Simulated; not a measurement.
# The cost of calculations on C2H5AlBrCl

C2H5AlBrCl (SMILES [CH3][Al-]1([Br])[CH2][Cl+]1) has 10 atoms, and is taken here as neutral and with spin multiplicity 1. A run at the CCSD(T)/def2-SVP level (121 basis functions) needed 28 s, on 2 threads of an Intel Xeon at 2.5 GHz (Skylake/Cascade Lake). Every run below took under a minute.

Neighbour distances include: Al–Br 2.27 Å, Al–Cl 2.53 Å, C–Cl 1.86 Å, Al–C 1.94 to 1.96 Å. Single points, run with an electronic-structure code. Hardware for each run: 2 threads of an Intel Xeon at 2.5 GHz (Skylake/Cascade Lake).
- MP2 (def2-TZVPP, 264 functions; 21 frozen orbitals): 19 s; energy −3353.50927 hartree, correlation energy −0.89010 hartree
- CCSD(T) (def2-SVP, 121 functions; 21 frozen orbitals): 28 s; energy −3352.74800 hartree, correlation energy −0.77545 hartree

No ratio is drawn from the two times, since the runs differ in settings.

Another geometry was used too. Neighbour distances include: Al–Br 2.28 Å, Al–Cl 2.50 Å, C–Cl 1.82 Å, Al–C 1.99 to 2.01 Å. Single point, run with an electronic-structure code. Settings: def2-SVP (121 functions); no search from other starts. r²SCAN-D4 took 4.5 s on 2 threads of an Intel Xeon at 2.5 GHz (Skylake/Cascade Lake). Result: energy −3355.36531 hartree, HOMO–LUMO gap 5.05 eV.

The CCSD(T)/def2-SVP run was launched with `dft run input.yaml --threads 2 --pin off --max-ram 5220MiB --events-out events.jsonl --progress --plain --runs-dir runs`.

Times are wall-clock times, each measured once on a host shared with other jobs, which makes it rough. The program was a development build of December 2026, and later builds may differ in speed. Unless noted, its times include a search for a lower state from other starts. Results belong to these settings; their convergence is not shown here.
